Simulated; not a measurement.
# NaBaF3: results and run times by method

The system is a periodic cell of composition NaBaF3. A run at the r²SCAN level (10 atoms, 6×6×6 k mesh) took 7.8 min, on 1 thread of an Intel Xeon Platinum 8375C (Ice Lake). Every run below took under ten minutes.

Cell: 10 atoms, edges of 6.236, 6.236 and 6.130 Å, angles of 119.2°, 119.2° and 59.8°, 17.03 Å³ per atom. Single points with forces, stress, bands on a path, DOS, Bader charges, populations and fields on a grid, run with an electronic-structure code. Settings: a 6×6×6 k mesh; no spin polarisation. Hardware for each run: 1 thread of an Intel Xeon Platinum 8375C (Ice Lake).
- PBE (plane waves to 420 eV with PAW): 5.7 min; gap 6.23 eV, pressure 0.0 GPa, largest force 0.011 eV/Å
- r²SCAN (plane waves to 500 eV with PAW): 7.8 min; gap 6.97 eV, pressure −2.1 GPa, largest force 0.105 eV/Å

No ratio is drawn from the two times, since the runs differ in settings.

The r²SCAN run was launched with `dft run input.yaml --threads 1 --pin off --max-ram 2560MiB --backend cpu --events-out ev --progress --plain --runs-dir out`.

Times are wall-clock times, each measured once on a host shared with other jobs, which makes it rough. The times of the program are those of a development build of December 2026. Gaps are read on the k mesh, which can miss the band edges. Results belong to these settings; their convergence is not shown here.
